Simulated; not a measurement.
# Timings for BSiHCl: PBE, CCSD(T) and more

BSiHCl has 4 atoms, and is taken here as neutral and with spin multiplicity 2. A run at the CCSD(T)/def2-TZVPP level (129 basis functions) took 28 s, on 2 threads of an Arm Neoverse V1. Every run below took under a minute.

Neighbour distances: B–Cl 1.75 Å, B–Si 1.81 Å, Cl–H 1.36 Å. Single points, computed with an electronic-structure code. Settings: def2-TZVPP (129 functions); unrestricted. Each one ran with 2 threads of an Arm Neoverse V1.

| Method | Energy (hartree) | Correlation energy (hartree) | Wall time | Notes |
| --- | --- | --- | --- | --- |
| PBE-D4 | −774.61962 | – | 9.0 s |  |
| r²SCAN-D4 | −774.91059 | – | 14 s |  |
| B3LYP-D4 | −775.02541 | – | 5.5 s |  |
| PBE0-D4 | −774.67512 | – | 5.5 s |  |
| ωB97M-V | −774.91822 | – | 29 s |  |
| CCSD(T) | −773.96816 | −0.44964 | 28 s | 11 frozen orbitals |

No ratio to PBE-D4 is drawn for the higher levels, because of different settings or searches for a lower state. ⟨S²⟩ of the unrestricted determinant reaches 1.03, against 0.75 for a pure spin state. The T1 diagnostic reaches 0.048, so coupled cluster is less dependable here than usual.

The CCSD(T) run was launched with `dft run in.yaml --threads 2 --pin off --events-out ev --progress --plain --max-ram 4352MiB`.

Each time is the wall time of a single run on a shared host, where other jobs can slow it. The program was a development build of December 2026, and later builds may differ in speed. Unless noted, its times include a search for a lower state from other starts. Results belong to these settings; their convergence is not shown here.
